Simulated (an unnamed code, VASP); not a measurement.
# Bi2As2: results and run times by method

The system is a slab of composition Bi2As2. A run at the HSE06 level (4 atoms, 4×4×1 k mesh) took 6.3 min in the unnamed code, on 4 threads of an Intel Xeon 6975P-C (Granite Rapids).

Cell: 4 atoms, edges of 4.733, 4.141 and 28.788 Å, angles of 90°. Single points, computed with the unnamed code. Settings: no spin polarisation.

| Method | Basis | k mesh | Gap (eV) | Largest force (eV/Å) | Wall time | Hardware | Notes |
| --- | --- | --- | --- | --- | --- | --- | --- |
| PBE | PAW, 420 eV | 4×4×1 | 0.78 | 0.251 | 7.7 s | 4 threads, Arm Neoverse N1 | also forces and stress |
| r²SCAN | PAW, 500 eV | 4×6×1 | 0.80 | – | 30 s | 1 × NVIDIA H100 + 2 threads, AMD EPYC 7R13 (Zen 3) | also bands on a path, fields on a grid and Wannier functions |
| r²SCAN | PAW, 500 eV | 6×6×1 | 0.75 | 0.003 | 13 s | 4 threads, Intel Xeon 6975P-C (Granite Rapids) | also forces, stress and bands on a path |
| HSE06 | PAW, 420 eV | 4×4×1 | 1.03 | 0.253 | 6.3 min | 4 threads, Intel Xeon 6975P-C (Granite Rapids) | also forces, stress and bands on a path |

No ratio to PBE is drawn for r²SCAN (GPU), r²SCAN (CPU) or HSE06, since the runs differ in hardware and settings. The gap is 0.25 eV wider with HSE06 than with PBE.

The cell is the same as above. Single points with forces and stress, run with VASP 6.6.1. Settings: no spin polarisation.

| Method | Basis | k mesh | Gap (eV) | Largest force (eV/Å) | Hardware | Notes |
| --- | --- | --- | --- | --- | --- | --- |
| PBE | PAW (As, Bi_d), 400 eV | 4×4×1 | 0.78 | 0.291 | 1 MPI rank, Intel Xeon |  |
| r²SCAN | PAW (As, Bi_d), 440 eV | 6×6×1 | 0.75 | 0.019 | 1 MPI rank, Intel Xeon | also fields on a grid |
| HSE06 | PAW (As, Bi_d), 400 eV | 4×4×1 | 1.03 | 0.238 | 4 MPI ranks, Intel Xeon Platinum 8375C (Ice Lake) |  |

From PBE to HSE06 the gap goes from 0.78 to 1.03 eV.

The HSE06 (unnamed code) run was launched with `dft run input.yaml --threads 4 --pin off --max-ram 5529MiB --backend cpu --events-out ev --progress --plain --runs-dir out`.

Each time is the wall time of a single run on a shared host, where other jobs can slow it. Other jobs may have used the GPU too. The unnamed code was a development build of December 2026, and later builds may differ in speed. Gaps lie between the cell's highest filled and lowest empty level on the k mesh. The results hold for the settings shown, and need not be converged.
